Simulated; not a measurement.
# C6H7BS: results and run times by method

C6H7BS (SMILES C=CC1=CC=C(S)B1) has 15 atoms, and is taken here as neutral and with spin multiplicity 1. A run at the r²SCAN-D4/def2-SVP level (151 basis functions) took 6.3 s, on 2 threads of an Intel Xeon at 2.5 GHz (Skylake/Cascade Lake).

Neighbour distances include: C–S 1.75 Å, C–C 1.33 to 1.46 Å, B–C 1.57 to 1.58 Å, S–H 1.33 Å. Single points, run with an electronic-structure code. Each one ran with 2 threads of an Intel Xeon at 2.5 GHz (Skylake/Cascade Lake).

| Method | Basis | Energy (hartree) | HOMO–LUMO gap (eV) | Wall time | Notes |
| --- | --- | --- | --- | --- | --- |
| r²SCAN-D4 | def2-SVP (151 functions) | −655.31623 | 0.96 | 6.3 s | no search from other starts |
| HF | STO-3G (51 functions) | −645.94307 | – | 0.92 s |  |

No ratio is drawn from the two times, since the runs differ in settings.

The r²SCAN-D4/def2-SVP run was launched with `dft run input.yaml --threads 2 --pin off --max-ram 5220MiB --events-out events.jsonl --progress --plain --runs-dir runs`.

Times are wall-clock times, each measured once on a shared host, where other jobs can slow it. The times of the program are those of a development build of December 2026. Unless noted, its times include a search for a lower state from other starts. The results hold for the settings shown, and need not be converged.
